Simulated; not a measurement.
CH8FNSi at 12 levels of theory: results, times and hardware

CH8FNSi has 12 atoms, and is taken here as neutral and with spin multiplicity 1. A run at the CCSD(T)/def2-TZVPP level (247 basis functions) finished in 3.5 min, on 4 threads of an AMD EPYC.

Neighbour distances include: Si–F 1.61 Å, Si–C 1.85 Å, Si–H 1.48 to 1.49 Å, N–H 1.01 Å. No bond of normal length joins CH5FSi and NH3, which come within 2.39 Å. The geometry need not be a minimum. Single points, run with an electronic-structure code. Each run used 4 threads of an AMD EPYC.

Method     Basis                       Energy (hartree)  Correlation energy (hartree)  HOMO–LUMO gap (eV)  Wall time  Notes
BLYP-D4    def2-TZVPP (247 functions)  −487.12767        –                             –                   3.3 s
PBE-D4     def2-TZVPP (247 functions)  −486.79924        –                             –                   3.5 s
B97M-V     def2-TZVPP (247 functions)  −487.05900        –                             –                   12 s
r²SCAN-D4  def2-TZVPP (247 functions)  −487.05138        –                             –                   6.5 s
HF         STO-3G (32 functions)       −479.44160        –                             –                   0.56 s
B3LYP-D4   def2-TZVPP (247 functions)  −487.22196        –                             –                   4.8 s
PBE0-D4    def2-TZVPP (247 functions)  −486.84413        –                             8.36                5.5 s
ωB97M-V    def2-TZVPP (247 functions)  −487.07004        –                             –                   13 s
B2PLYP     def2-TZVPP (247 functions)  −486.91853        –                             –                   11 s       8 frozen orbitals
MP2        def2-QZVPP (481 functions)  −486.39928        −0.85830                      –                   42 s       8 frozen orbitals
RPA@PBE    def2-TZVPP (247 functions)  −486.79470        −1.32041                      –                   11 s       8 frozen orbitals
CCSD(T)    def2-TZVPP (247 functions)  −486.38740        −0.86557                      –                   3.5 min    8 frozen orbitals

With matching settings and hardware, B2PLYP/def2-TZVPP took about 3.0 times as long as PBE-D4/def2-TZVPP, RPA@PBE/def2-TZVPP about 3.1 times and CCSD(T)/def2-TZVPP about 59 times. No ratio to PBE-D4/def2-TZVPP is drawn for MP2/def2-QZVPP, since the runs differ in settings.

The CCSD(T)/def2-TZVPP run was launched with:
    dft run in.yaml --threads 4 --pin off --events-out ev --progress --plain --max-ram 9574MiB

Each time is the wall time of a single run on a shared host, where other jobs can slow it. The times of the program are those of a development build of December 2026. Unless noted, its times include a search for a lower state from other starts. Results belong to these settings; their convergence is not shown here.
